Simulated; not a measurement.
# BGeH3O2: results and run times by method

BGeH3O2 (SMILES O=B[O][GeH3]) has 7 atoms, and is taken here as neutral and with spin multiplicity 1. A run at the CCSD(T)/def2-TZVP level (159 basis functions) finished in 28 s, on 2 threads of an Intel Xeon Platinum 8488C (Sapphire Rapids). Every run below took under a minute.

Neighbour distances: Ge–O 1.83 Å, B–O 1.23 to 1.32 Å, Ge–H 1.54 to 1.55 Å. Single points, run with an electronic-structure code. Hardware for each run: 2 threads of an Intel Xeon Platinum 8488C (Sapphire Rapids).

| Method | Basis | Energy (hartree) | Correlation energy (hartree) | HOMO–LUMO gap (eV) | Dipole (D) | Wall time | Notes |
| --- | --- | --- | --- | --- | --- | --- | --- |
| PBE0 | def2-TZVPD (198 functions) | −2253.82105 | – | 7.63 | 5.38 | 3.6 s | also forces |
| CCSD(T) | def2-TZVP (159 functions) | −2252.55579 | −0.84265 | – | – | 28 s | 12 frozen orbitals |

No cost ratio is given, since the runs differ in settings.

Another geometry was used too. Neighbour distances: Ge–O 1.73 Å, B–O 1.20 to 1.29 Å, Ge–H 1.50 Å. Single point, run with an electronic-structure code. Settings: def2-SVP (89 functions); no search from other starts. r²SCAN-D4 took 1.1 s on 2 threads of an Intel Xeon Platinum 8488C (Sapphire Rapids). Result: energy −2253.70803 hartree, HOMO–LUMO gap 6.60 eV.

The CCSD(T)/def2-TZVP run was launched with `dft run input.yaml --threads 2 --pin off --max-ram 4350MiB --events-out events.jsonl --progress --plain --runs-dir runs`.

Times are wall-clock times, each measured once on a host shared with other jobs, which makes it rough. The program was a development build of December 2026, and later builds may differ in speed. Unless noted, its times include a search for a lower state from other starts. Results belong to these settings; their convergence is not shown here.
